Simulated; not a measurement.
# Li3H5: results and run times by method

Li3H5 has 8 atoms, and is taken here with a charge of +1 and with spin multiplicity 4, which need not be its ground state. A run at the CCSD(T)/def2-TZVPP level (127 basis functions) needed 17 s, on 4 threads of an Intel Xeon at 2.5 GHz, building on an earlier run.

Neighbour distances: Li–H 1.71 to 1.79 Å, H–H 0.75 Å. No bond of normal length joins Li2H2, Li, H2 and H, which come within 2.35 Å. Single points, run with an electronic-structure code. Settings: unrestricted; no search from other starts. Each run used 4 threads of an Intel Xeon at 2.5 GHz.

| Method | Basis | Energy (hartree) | Correlation energy (hartree) | Wall time | Notes |
| --- | --- | --- | --- | --- | --- |
| BLYP-D4 | def2-TZVP (72 functions) | −25.14198 | – | 1.4 s | started from an earlier run |
| PBE-D4 | def2-TZVP (72 functions) | −25.07256 | – | 1.6 s | started from an earlier run |
| r²SCAN-D4 | def2-TZVP (72 functions) | −25.13827 | – | 2.2 s | started from an earlier run |
| HF | STO-3G (20 functions) | −24.47920 | – | 0.26 s |  |
| BHLYP-D4 | def2-TZVP (72 functions) | −25.14469 | – | 1.5 s | started from an earlier run |
| LC-ωPBE | def2-TZVP (72 functions) | −25.12572 | – | 2.1 s | started from an earlier run |
| ωB97M-V | def2-TZVP (72 functions) | −25.08103 | – | 3.9 s | started from an earlier run |
| B2PLYP | def2-TZVP (72 functions) | −25.11966 | – | 1.5 s | no frozen orbitals; started from an earlier run |
| MP2 | def2-TZVP (72 functions) | −25.05206 | −0.15307 | 0.51 s | no frozen orbitals; started from an earlier run |
| RPA@PBE | def2-TZVP (72 functions) | −25.26477 | −0.37602 | 1.6 s | no frozen orbitals; started from an earlier run |
| CCSD(T) | def2-TZVPP (127 functions) | −25.10221 | −0.19777 | 17 s | no frozen orbitals; started from an earlier run |

No ratio to PBE-D4/def2-TZVP is drawn for the higher levels, because of different settings or a start from an earlier run.

The CCSD(T)/def2-TZVPP run was launched with `dft run in.yaml --threads 4 --pin off --events-out ev --progress --plain --max-ram 3916MiB`.

Each time is the wall time of a single run on a host shared with other jobs, which makes it rough. The times of the program are those of a development build of December 2026. The results hold for the settings shown, and need not be converged.
